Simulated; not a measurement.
What LDA and CCSD(T) cost for CH5ClNNbO

CH5ClNNbO (SMILES [CH3][Nb]([NH2])(=[O])[Cl]) has 10 atoms, and is taken here as neutral and with spin multiplicity 1. A run at the CCSD(T)/def2-TZVPP level (261 basis functions) needed 85 s, on 4 threads of an Intel Xeon 6975P-C (Granite Rapids). Every run below took under five minutes.

Neighbour distances include: Nb–Cl 2.32 Å, Nb–O 1.69 Å, Nb–N 1.95 Å, Nb–C 2.15 Å. Single points, computed with an electronic-structure code. Settings: core potential. Hardware for each run: 4 threads of an Intel Xeon 6975P-C (Granite Rapids).

Method      Basis                       Energy (hartree)  Correlation energy (hartree)  HOMO–LUMO gap (eV)  Dipole (D)  Wall time  Notes
LDA         def2-TZVPP (261 functions)  −685.58856        –                             3.99                –           0.90 s
BLYP-D4     def2-TZVPP (261 functions)  −688.49938        –                             4.02                –           1.4 s
B97M-V      def2-TZVPP (261 functions)  −688.40892        –                             4.59                –           5.0 s
r²SCAN-D4   def2-TZVPP (261 functions)  −688.46700        –                             4.48                3.44        2.9 s      also forces
HSE06-D4    def2-TZVPP (261 functions)  −688.17447        –                             5.48                –           2.1 s
PBE0-D4     def2-TZVPP (261 functions)  −688.19193        –                             6.26                –           2.1 s
r²SCANh-D4  def2-TZVPP (261 functions)  −688.43064        –                             5.30                –           3.0 s
PBE-QIDH    def2-TZVPP (261 functions)  −688.02183        –                             –                   –           3.7 s      8 frozen orbitals
MP2         def2-QZVPP (472 functions)  −687.64691        −1.41913                      –                   –           13 s       8 frozen orbitals
RPA@PBE     def2-TZVPP (261 functions)  −688.10275        −1.97960                      –                   –           4.4 s      8 frozen orbitals
CCSD(T)     def2-TZVPP (261 functions)  −687.57385        −1.37132                      –                   –           85 s       8 frozen orbitals

On like hardware and at like settings, PBE-QIDH/def2-TZVPP took about 2.6 times as long as BLYP-D4/def2-TZVPP, RPA@PBE/def2-TZVPP about 3.0 times and CCSD(T)/def2-TZVPP about 58 times. No ratio to BLYP-D4/def2-TZVPP is drawn for r²SCAN-D4/def2-TZVPP or MP2/def2-QZVPP, since the runs differ in settings.

The CCSD(T)/def2-TZVPP run was launched with:
    dft run in.yaml --threads 4 --pin off --events-out ev --progress --plain --max-ram 10444MiB

Times are wall-clock times, each measured once on a host shared with other jobs, which makes it rough. The times of the program are those of a development build of December 2026. Unless noted, its times include a search for a lower state from other starts. The results hold for the settings shown, and need not be converged.
